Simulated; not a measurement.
Timings for Cd3Sn2Te3: r²SCAN and HSE06

The system is an interface cell of composition Cd3Sn2Te3. A run at the HSE06 level (8 atoms, 4×3×2 k mesh) took 1.8 min, on 7 threads of an Arm Neoverse V2.

Cell: 8 atoms, edges of 4.589, 6.489 and 9.329 Å, angles of 90°. Single points with forces, populations and analysis of states, run with an electronic-structure code. Settings: a 4×3×2 k mesh; no spin polarisation. Hardware for each run: 7 threads of an Arm Neoverse V2.

Method  Basis        Gap (eV)  Largest force (eV/Å)  Wall time
r²SCAN  PAW, 500 eV  0.45      0.091                 9.8 s
HSE06   PAW, 420 eV  0.75      0.164                 1.8 min

No ratio is drawn from the two times, since the runs differ in settings.

Times are wall-clock times, each measured once on a host shared with other jobs, which makes it rough. The times of the program are those of a development build of December 2026. Gaps lie between the cell's highest filled and lowest empty level on the k mesh. Results belong to these settings; their convergence is not shown here.
